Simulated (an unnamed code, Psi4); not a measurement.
# How long does CCSD(T) take for SiH3SO?

SiH3SO (SMILES O[SiH2][S]) has 6 atoms, and is taken here as neutral and with spin multiplicity 2. A run at the CCSD(T)/def2-TZVPP level (157 basis functions) finished in 97 s in the unnamed code, on 2 threads of an Arm Neoverse V1.

Neighbour distances: Si–S 2.11 Å, Si–O 1.64 Å, Si–H 1.48 to 1.49 Å, O–H 0.96 Å. Single points, computed with Psi4 1.11.

| Method | Basis | Energy (hartree) | Correlation energy (hartree) | Dipole (D) | Notes |
| --- | --- | --- | --- | --- | --- |
| PBE | def2-SVPD (98 functions) | −764.06793 | – | 1.12 | unrestricted; also forces |
| Teter93 | aug-cc-pV(T+d)Z (225 functions) | −761.72630 | – | 1.15 | unrestricted; density fitting |
| M06-L-D3(0) | 6-311+G** (100 functions) | −764.75763 | – | 1.12 | unrestricted |
| HF | cc-pVDZ (65 functions) | −763.12110 | – | 1.16 | unrestricted |
| B3LYP | 6-31G* (59 functions) | −764.72968 | – | 1.29 | unrestricted; Cartesian functions; also forces |
| PBE0 | def2-SVP (65 functions) | −764.11303 | – | 1.19 | unrestricted; also forces |
| MP2 | 6-31G (41 functions) | −763.16758 | −0.20798 | – | 11 frozen orbitals; unrestricted |
| CCSD(T) | 6-311G (64 functions) | −763.29458 | −0.25877 | – | 11 frozen orbitals; restricted open-shell |

No ratio to PBE/def2-SVPD is drawn for the higher levels, since the runs differ in hardware and settings.

Neighbour distances: Si–S 2.11 Å, Si–O 1.64 Å, Si–H 1.48 to 1.49 Å, O–H 0.96 Å. Single points, run with the unnamed code. Settings: def2-TZVPP (157 functions); unrestricted. Hardware for each run: 2 threads of an Arm Neoverse V1.

| Method | Energy (hartree) | Correlation energy (hartree) | Wall time | Notes |
| --- | --- | --- | --- | --- |
| PBE-D4 | −764.39807 | – | 6.5 s |  |
| r²SCAN-D4 | −764.71136 | – | 14 s |  |
| ωB97M-V | −764.73008 | – | 39 s |  |
| CCSD(T) | −763.75226 | −0.56404 | 97 s | 11 frozen orbitals |

No ratio to PBE-D4 is drawn for r²SCAN-D4, ωB97M-V or CCSD(T), because of different settings or searches for a lower state.

The CCSD(T)/def2-TZVPP run was launched with `dft run in.yaml --threads 2 --pin off --events-out ev --progress --plain --max-ram 4352MiB`.

Each time is the wall time of a single run on a host shared with other jobs, which makes it rough. The times of the unnamed code are those of a development build of December 2026. Unless noted, its times include a search for a lower state from other starts. Results belong to these settings; their convergence is not shown here.
